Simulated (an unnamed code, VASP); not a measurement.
# MgH2: results and run times by method

The system is a crystal of composition MgH2. A relaxation of cell and atoms at the r²SCAN+rVV10 level (12 atoms, 6×6×6 k mesh) took 44 s in the unnamed code, on one NVIDIA H100 GPU and 2 threads of an AMD EPYC 7R13 (Zen 3).

Starting cell: 12 atoms, space group Pa-3, edges of 4.782 Å, angles of 90°, 9.11 Å³ per atom. Relaxation of cell and atoms, computed with the unnamed code. Settings: plane waves to 500 eV with PAW; a 6×6×6 k mesh; no spin polarisation. r²SCAN+rVV10 took 44 s on one NVIDIA H100 GPU and 2 threads of an AMD EPYC 7R13 (Zen 3). Result: relaxed volume 9.09 Å³/atom, gap 3.23 eV.

The cell is the same as at the start above. Single point with forces and stress, computed with VASP 6.6.1. Settings: plane waves to 520 eV with PAW (H, Mg); a 4×4×4 k mesh; no spin polarisation; PBEsol. Result: gap 2.52 eV, pressure −0.2 GPa.

Times are wall-clock times, each measured once on a shared host, where other jobs can slow it. Other jobs may have used the GPU too. The times of the unnamed code are those of a development build of December 2026. Gaps are read on the k mesh, which can miss the band edges. Results belong to these settings; their convergence is not shown here.
